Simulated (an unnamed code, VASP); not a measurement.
# Mg3CdTe4: results and run times by method

The system is a periodic cell of composition Mg3CdTe4. A run at the HSE06 level (64 atoms, 1×1×1 k mesh) finished in 43 s in the unnamed code, on one NVIDIA GB200 GPU and 8 threads of an Arm Neoverse V2.

Cell: 64 atoms, space group P1, edges of 12.902 Å, angles of 90°, 33.56 Å³ per atom. Single point with forces, populations and analysis of states, computed with the unnamed code. Settings: plane waves to 420 eV with PAW; a 1×1×1 k mesh; no spin polarisation. HSE06 took 43 s on one NVIDIA GB200 GPU and 8 threads of an Arm Neoverse V2. Result: gap 2.77 eV, largest force 0.140 eV/Å.

The cell is the same as above. Single point with forces, stress and fields on a grid, computed with VASP 6.6.1. Settings: plane waves to 500 eV with PAW (Cd, Mg, Te); a 1×1×1 shifted k mesh; no spin polarisation; symmetry off; PBEsol. Result: gap 2.55 eV, pressure 0.1 GPa, largest force 0.039 eV/Å.

The HSE06 run was launched with `dft run in.yaml --threads 8 --pin off --max-ram 118750MiB --runs-dir r --events-out ev --progress --plain --backend cuda --devices 0, --max-vram 170GiB`.

Times are wall-clock times, each measured once on a shared host, where other jobs can slow it. Other jobs may have used the GPU too. The unnamed code was a development build of December 2026, and later builds may differ in speed. Gaps are read on the k mesh, which can miss the band edges. Results belong to these settings; their convergence is not shown here.
